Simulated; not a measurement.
# ZnSnSiF2: results and run times by method

ZnSnSiF2 (SMILES F[Si]1=[Sn]([F])[Zn]1) has 5 atoms, and is taken here as neutral and with spin multiplicity 1. A run at the CCSD(T)/def2-SVP level (103 basis functions) took 62 s, on 1 thread of an Arm Neoverse V2. Every run below took under five minutes.

Neighbour distances include: Zn–Sn 2.90 Å, Sn–Si 2.74 Å, Sn–F 1.97 Å, Zn–Si 2.44 Å. Single points, run with an electronic-structure code. Settings: core potential. Each one ran with 1 thread of an Arm Neoverse V2.

| Method | Basis | Energy (hartree) | Correlation energy (hartree) | HOMO–LUMO gap (eV) | Dipole (D) | Wall time | Notes |
| --- | --- | --- | --- | --- | --- | --- | --- |
| PBE0 | def2-TZVPD (230 functions) | −2482.48273 | – | 2.14 | 4.02 | 30 s | also forces |
| MP2 | def2-TZVPP (218 functions) | −2480.84590 | −1.75115 | – | – | 20 s | 16 frozen orbitals |
| CCSD(T) | def2-SVP (103 functions) | −2479.41856 | −0.94338 | – | – | 62 s | 16 frozen orbitals |

No ratio to PBE0/def2-TZVPD is drawn for MP2/def2-TZVPP or CCSD(T)/def2-SVP, since the runs differ in settings.

The CCSD(T)/def2-SVP run was launched with `dft run input.yaml --threads 1 --pin off --max-ram 2610MiB --events-out events.jsonl --progress --plain --runs-dir runs`.

Times are wall-clock times, each measured once on a shared host, where other jobs can slow it. The program was a development build of December 2026, and later builds may differ in speed. Unless noted, its times include a search for a lower state from other starts. The results hold for the settings shown, and need not be converged.
